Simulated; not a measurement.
# C6H6N2Si: results and run times by method

C6H6N2Si (SMILES N#Cc1ccc([SiH3])nc1) has 15 atoms, and is taken here as neutral and with spin multiplicity 1. A run at the CCSD(T)/def2-SVP level (160 basis functions) took 15 s, on 4 threads of an AMD EPYC 9R45 (Zen 5). Every run below took under a minute.

Neighbour distances include: Si–C 1.90 Å, C–N 1.17 to 1.36 Å, C–C 1.40 to 1.43 Å, Si–H 1.50 to 1.51 Å. Single points, run with an electronic-structure code. Hardware for each run: 4 threads of an AMD EPYC 9R45 (Zen 5).
- MP2 (def2-TZVPP, 374 functions; 13 frozen orbitals): 5.4 s; energy −630.07475 hartree, correlation energy −1.43324 hartree
- CCSD(T) (def2-SVP, 160 functions; 13 frozen orbitals): 15 s; energy −629.44501 hartree, correlation energy −1.28341 hartree

No ratio is drawn from the two times, since the runs differ in settings.

Another geometry was used too. Neighbour distances include: Si–C 1.90 Å, C–N 1.15 to 1.33 Å, C–C 1.38 to 1.41 Å, Si–H 1.46 to 1.47 Å. Single point, computed with an electronic-structure code. Settings: def2-SVP (160 functions); no search from other starts. r²SCAN-D4 took 0.80 s on 4 threads of an AMD EPYC 9R45 (Zen 5). Result: energy −630.64658 hartree.

The CCSD(T)/def2-SVP run was launched with `dft run input.yaml --threads 4 --pin off --max-ram 7830MiB --events-out events.jsonl --progress --plain --runs-dir runs`.

Times are wall-clock times, each measured once on a shared host, where other jobs can slow it. The times of the program are those of a development build of December 2026. Unless noted, its times include a search for a lower state from other starts. Results belong to these settings; their convergence is not shown here.
